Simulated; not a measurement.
# How long does PBE0 take for CH6AsGaO?

CH6AsGaO has 10 atoms, and is taken here as neutral and with spin multiplicity 3, which need not be its ground state. A run at the PBE0/def2-TZVPD level (239 basis functions) took 2.4 min, on 2 threads of an Intel Xeon at 2.5 GHz (Skylake/Cascade Lake).

Neighbour distances include: C–As 1.99 Å, Ga–O 1.80 Å, Ga–C 1.98 Å, As–H 1.53 Å. Single point, run with an electronic-structure code. Settings: def2-TZVPD (239 functions); unrestricted. PBE0 took 2.4 min on 2 threads of an Intel Xeon at 2.5 GHz (Skylake/Cascade Lake). Result: energy −4276.88660 hartree.

Another geometry was used too. Neighbour distances include: C–As 1.98 Å, Ga–O 1.70 Å, Ga–C 2.04 Å, As–H 1.51 to 1.52 Å. Single point, run with an electronic-structure code. Settings: def2-SVP (122 functions); unrestricted; no search from other starts. r²SCAN-D4 took 9.9 s on 2 threads of an Intel Xeon at 2.5 GHz (Skylake/Cascade Lake). Result: energy −4276.81137 hartree.

The PBE0/def2-TZVPD run was launched with `dft run input.yaml --threads 2 --pin off --max-ram 4350MiB --events-out events.jsonl --progress --plain --runs-dir runs`.

Each time is the wall time of a single run on a shared host, where other jobs can slow it. The times of the program are those of a development build of December 2026. Unless noted, its times include a search for a lower state from other starts. The results hold for the settings shown, and need not be converged.
